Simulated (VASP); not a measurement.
# The cost of calculations on B6NH10

The system is a periodic cell of composition B6NH10. A run at the r²SCAN level (34 atoms, 6×6×6 k mesh) needed 39 min in VASP, with 1 MPI rank on an Intel Xeon Platinum 8259CL (Cascade Lake).

Cell: 34 atoms, space group Fm-3, edges of 7.692 Å, angles of 60°, 9.46 Å³ per atom. Single points with forces and stress, computed with VASP 6.6.1. Settings: plane waves to 520 eV with PAW (B, H, N); no spin polarisation.

| Method | k mesh | Gap (eV) | Pressure (GPa) | Largest force (eV/Å) | Wall time | Hardware | Notes |
| --- | --- | --- | --- | --- | --- | --- | --- |
| PBE | 5×5×5 | 5.76 | 0.3 | 0.014 | 6.0 min | 1 MPI rank, Intel Xeon Platinum 8488C (Sapphire Rapids) |  |
| PBEsol | 6×6×6 | 5.67 | −0.1 | 0.217 | 12 min | 1 MPI rank, Intel Xeon Platinum 8259CL (Cascade Lake) | also field gradients |
| r²SCAN | 6×6×6 | 6.19 | −1.0 | 0.300 | 39 min | 1 MPI rank, Intel Xeon Platinum 8259CL (Cascade Lake) | also field gradients |

No ratio to PBE is drawn for r²SCAN, since the runs differ in hardware and settings. From PBEsol to r²SCAN the gap goes from 5.67 to 6.19 eV. The time of r²SCAN includes a first step with PBE, which took 10 min.

Each step of the r²SCAN run was launched with `mpirun -np 1 vasp_std > vasp.out`.

Times are wall-clock times, each measured once on a host shared with other jobs, which makes it rough. Gaps are read on the k mesh, which can miss the band edges. Results belong to these settings; their convergence is not shown here.
